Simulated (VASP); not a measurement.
# Timings for B4P4O: PBEsol and r²SCAN

The system is a slab of composition B4P4O. A run at the r²SCAN level (9 atoms, 8×8×1 k mesh) finished in 19 min in VASP, with 4 MPI ranks on an Intel Xeon Platinum 8488C (Sapphire Rapids).

Cell: 9 atoms, edges of 3.208, 3.208 and 26.939 Å, angles of 90°. Single point with forces, stress, populations and fields on a grid, computed with VASP 6.6.1. Settings: plane waves to 580 eV with PAW (B, O, P); an 8×8×1 k mesh; spin-polarised. r²SCAN took 19 min with 4 MPI ranks on an Intel Xeon Platinum 8488C (Sapphire Rapids). Result: no gap, largest force 0.068 eV/Å.

The time of r²SCAN includes a first step with PBE, which took 5.9 min. A busy host probably lengthened the run of r²SCAN.

Another structure of this composition: 9 atoms, edges of 3.179, 3.179 and 27.576 Å, angles of 90°, 90° and 120°. Single point with forces, stress and populations, run with VASP 6.6.1. Settings: plane waves to 520 eV with PAW (B, O, P); a 9×9×1 k mesh; spin-polarised. PBEsol took 17 min with 1 MPI rank on an Intel Xeon Platinum 8375C (Ice Lake). Result: no gap, largest force 0.684 eV/Å, net moment 0.44 μB.

The forces show that the atoms are well away from equilibrium.

Each step of the r²SCAN run was launched with `mpirun -np 4 vasp_std > vasp.out`.

Times are wall-clock times, each measured once on a host shared with other jobs, which makes it rough. Results belong to these settings; their convergence is not shown here.
